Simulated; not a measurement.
# How long does CCSD(T) take for GeSi2N2H10?

GeSi2N2H10 (SMILES N[SiH]([GeH3])N[SiH3]) has 15 atoms, and is taken here as neutral and with spin multiplicity 1. A run at the CCSD(T)/def2-SVP level (146 basis functions) took 67 s, on 2 threads of an Intel Xeon at 2.5 GHz (Skylake/Cascade Lake).

Neighbour distances include: Ge–Si 2.38 Å, Si–N 1.73 to 1.76 Å, Ge–H 1.54 Å, Si–H 1.49 to 1.50 Å. Single points, run with an electronic-structure code. Hardware for each run: 2 threads of an Intel Xeon at 2.5 GHz (Skylake/Cascade Lake).

| Method | Basis | Energy (hartree) | Correlation energy (hartree) | Wall time | Notes |
| --- | --- | --- | --- | --- | --- |
| MP2 | def2-TZVPP (334 functions) | −2769.05376 | −0.94581 | 36 s | 21 frozen orbitals |
| CCSD(T) | def2-SVP (146 functions) | −2768.35823 | −0.86356 | 67 s | 21 frozen orbitals |

No ratio is drawn from the two times, since the runs differ in settings.

Another geometry was used too. Neighbour distances include: Ge–Si 2.34 Å, Si–N 1.73 Å, Ge–H 1.50 to 1.51 Å, Si–H 1.46 to 1.47 Å. Single point, computed with an electronic-structure code. Settings: def2-SVP (146 functions); no search from other starts. r²SCAN-D4 took 6.3 s on 2 threads of an Intel Xeon at 2.5 GHz (Skylake/Cascade Lake). Result: energy −2770.91649 hartree, HOMO–LUMO gap 5.59 eV.

The CCSD(T)/def2-SVP run was launched with `dft run input.yaml --threads 2 --pin off --max-ram 5220MiB --events-out events.jsonl --progress --plain --runs-dir runs`.

Times are wall-clock times, each measured once on a host shared with other jobs, which makes it rough. The program was a development build of December 2026, and later builds may differ in speed. Unless noted, its times include a search for a lower state from other starts. Results belong to these settings; their convergence is not shown here.
